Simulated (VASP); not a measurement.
# How long does HSE06 take for NaNi2Sb2?

The system is a crystal of composition NaNi2Sb2. A run at the HSE06 level (5 atoms, 3×3×3 k mesh) took 57 min in VASP, with 1 MPI rank on an AMD EPYC 7R13 (Zen 3).

Cell: 5 atoms, space group I4/mmm, edges of 4.204, 4.204 and 5.686 Å, angles of 68.3°, 68.3° and 90°, 17.13 Å³ per atom. Single point with forces, stress and populations, run with VASP 6.6.1. Settings: plane waves to 520 eV with PAW (Na_pv, Ni, Sb); a 3×3×3 k mesh; spin-polarised. HSE06 took 57 min with 1 MPI rank on an AMD EPYC 7R13 (Zen 3). Result: no gap, pressure 17.2 GPa, largest force 4.008 eV/Å, net moment 1.30 μB.

The forces show that the atoms are well away from equilibrium. The time of HSE06 includes a first step with PBE, which took 33 s. A busy host probably lengthened the run of HSE06.

Another cell: 5 atoms, space group I4/mmm, edges of 4.227, 4.227 and 5.717 Å, angles of 68.3°, 68.3° and 90°, 17.42 Å³ per atom. Single point with forces and stress, run with VASP 6.6.1. Settings: plane waves to 600 eV with PAW (Na_pv, Ni, Sb); a 7×7×7 k mesh; no spin polarisation. LDA took 1.8 min with 1 MPI rank on an AMD EPYC 7R13 (Zen 3). Result: no gap, pressure 10.8 GPa, largest force 4.216 eV/Å.

The forces show that the atoms are well away from equilibrium. A busy host probably lengthened the run of LDA.

Each step of the HSE06 run was launched with `mpirun -np 1 vasp_std > vasp.out`.

Times are wall-clock times, each measured once on a host shared with other jobs, which makes it rough. The 3×3×3 mesh is coarse, and a denser one would cost more. The results hold for the settings shown, and need not be converged.
